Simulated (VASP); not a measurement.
The cost of calculations on Ba7F16

The system is a supercell of composition Ba7F16 with a charge of −1 per cell. A run at the r²SCAN level (23 atoms, 3×3×3 k mesh) needed 50 min in VASP, with 1 MPI rank on an Intel Xeon (Emerald Rapids).

Cell: 23 atoms, edges of 8.786 Å, angles of 60°, 20.85 Å³ per atom. Single point with forces, stress, populations and fields on a grid, computed with VASP 6.6.1. Settings: plane waves to 580 eV with PAW (Ba_sv, F); a 3×3×3 k mesh; spin-polarised. r²SCAN took 50 min with 1 MPI rank on an Intel Xeon (Emerald Rapids). Result: largest force 0.364 eV/Å, net moment 1.00 μB.

The time of r²SCAN includes a first step with PBE, which took 12 min.

Another structure of this composition: 23 atoms, edges of 8.823 Å, angles of 60°, 21.11 Å³ per atom. Single point with forces, stress and populations, run with VASP 6.6.1. Settings: plane waves to 520 eV with PAW (Ba_sv, F); a 3×3×3 k mesh; spin-polarised. PBE took 11 min with 1 MPI rank on an AMD EPYC (Zen 5). Result: no gap, largest force 0.605 eV/Å, net moment 0.94 μB.

The forces show that the atoms are well away from equilibrium.

Each step of the r²SCAN run was launched with:
    mpirun -np 1 vasp_std > vasp.out

Each time is the wall time of a single run on a shared host, where other jobs can slow it. Results belong to these settings; their convergence is not shown here.
